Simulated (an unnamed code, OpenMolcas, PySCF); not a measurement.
# How long does CCSD(T) take for AlGeH4F?

AlGeH4F (SMILES [F][AlH][GeH3]) has 7 atoms, and is taken here as neutral and with spin multiplicity 1. A run at the CCSD(T)/def2-QZVPP level (336 basis functions) took 11 s in the unnamed code, on one NVIDIA H100 GPU and 2 threads of an AMD EPYC 7R13 (Zen 3).

Neighbour distances: Al–Ge 2.47 Å, Al–F 1.65 Å, Ge–H 1.54 Å, Al–H 1.58 Å. Single points, computed with the unnamed code.

| Method | Basis | Energy (hartree) | Correlation energy (hartree) | HOMO–LUMO gap (eV) | Dipole (D) | Wall time | Hardware | Notes |
| --- | --- | --- | --- | --- | --- | --- | --- | --- |
| LDA | def2-TZVPP (177 functions) | −2416.91178 | – | 4.15 | – | 0.80 s | 2 threads, AMD EPYC 7R13 (Zen 3) |  |
| revPBE-D4 | def2-TZVPP (177 functions) | −2421.55846 | – | 4.32 | – | 1.3 s | 2 threads, AMD EPYC 7R13 (Zen 3) |  |
| B97M-V | def2-TZVPP (177 functions) | −2421.32095 | – | 4.68 | – | 4.8 s | 2 threads, AMD EPYC 7R13 (Zen 3) |  |
| r²SCAN-D4 | def2-TZVPP (177 functions) | −2421.72071 | – | 4.79 | 1.15 | 2.8 s | 2 threads, AMD EPYC 7R13 (Zen 3) | also forces |
| HSE06-D4 | def2-TZVPP (177 functions) | −2421.31483 | – | 5.36 | – | 2.2 s | 2 threads, AMD EPYC 7R13 (Zen 3) |  |
| PBE0-D4 | def2-TZVPP (177 functions) | −2421.32528 | – | 6.12 | – | 2.0 s | 2 threads, AMD EPYC 7R13 (Zen 3) |  |
| ωB97X-V | def2-TZVPP (177 functions) | −2421.53440 | – | 10.28 | – | 5.5 s | 2 threads, AMD EPYC 7R13 (Zen 3) |  |
| B2PLYP | def2-TZVPP (177 functions) | −2421.25856 | – | – | – | 3.3 s | 2 threads, AMD EPYC 7R13 (Zen 3) | 15 frozen orbitals |
| RPA@PBE | def2-TZVPP (177 functions) | −2420.09001 | −0.97043 | – | – | 2.8 s | 2 threads, AMD EPYC 7R13 (Zen 3) | 15 frozen orbitals |
| CCSD(T) | def2-TZVPP (177 functions) | −2419.81420 | −0.63844 | – | – | 3.0 s | 1 × NVIDIA H100 + 2 threads, AMD EPYC 7R13 (Zen 3) | 15 frozen orbitals |
| CCSD(T) | def2-QZVPP (336 functions) | −2420.14607 | −0.91563 | – | – | 11 s | 1 × NVIDIA H100 + 2 threads, AMD EPYC 7R13 (Zen 3) | 15 frozen orbitals |

On like hardware and at like settings, PBE0-D4/def2-TZVPP took about 1.5 times as long as revPBE-D4/def2-TZVPP, B2PLYP/def2-TZVPP about 2.5 times and RPA@PBE/def2-TZVPP about 2.1 times. No ratio to revPBE-D4/def2-TZVPP is drawn for r²SCAN-D4/def2-TZVPP, CCSD(T)/def2-TZVPP or CCSD(T)/def2-QZVPP, since the runs differ in hardware or settings.

Neighbour distances: Al–Ge 2.47 Å, Al–F 1.65 Å, Ge–H 1.54 Å, Al–H 1.58 Å. Single points, run with OpenMolcas 26.06. Settings: def2-SVPD (117 functions). Each one ran with 1 thread of an AMD EPYC 7R43 (Zen 3).

| Method | Energy (hartree) | Correlation energy (hartree) | HOMO–LUMO gap (eV) | Dipole (D) | Notes |
| --- | --- | --- | --- | --- | --- |
| PBE | −2420.77465 | – | 4.26 | 1.31 | also forces |
| r²SCAN | −2421.25816 | – | 4.78 | 1.28 | also forces |
| HF | −2418.70739 | – | 11.45 | 1.42 | also forces |
| PBE0 | −2420.85825 | – | 6.12 | 1.38 | also forces |
| B2PLYP | −2420.76444 | – | – | – | 15 frozen orbitals |
| MP2 | −2419.21294 | −0.50555 | – | – | 15 frozen orbitals |
| CCSD(T) | −2419.25110 | −0.54371 | – | – | 15 frozen orbitals; Cholesky decomposition |

The geometry is the same as just above. Single points with forces, run with PySCF 2.14.0. Hardware for each run: 1 thread of an Intel Xeon at 2.5 GHz (Skylake/Cascade Lake).

| Method | Basis | Energy (hartree) | Correlation energy (hartree) | HOMO–LUMO gap (eV) | Dipole (D) | Notes |
| --- | --- | --- | --- | --- | --- | --- |
| r²SCAN | def2-SVP (84 functions) | −2421.24573 | – | 4.83 | 1.04 |  |
| HF | def2-SVP (84 functions) | −2418.69542 | – | 11.55 | 1.31 |  |
| PBE0 | def2-SVP (84 functions) | −2420.84534 | – | 6.18 | 1.14 |  |
| MP2 | pcseg-2 (163 functions) | −2419.70023 | −0.52085 | – | – | 15 frozen orbitals |

No ratio to r²SCAN/def2-SVP is drawn for PBE0/def2-SVP or MP2/pcseg-2, because of different settings or possibly different loads on the hosts. A busy host probably lengthened the run of HF/def2-SVP.

The CCSD(T)/def2-QZVPP run was launched with `dft run in.yaml --threads 2 --pin off --events-out ev --progress --plain --max-ram 22528MiB --backend cuda --devices 0, --max-vram 18GiB`.

Each time is the wall time of a single run on a host shared with other jobs, which makes it rough. Other jobs may have used the GPU too. The times of the unnamed code are those of a development build of December 2026. Unless noted, its times include a search for a lower state from other starts. The results hold for the settings shown, and need not be converged.
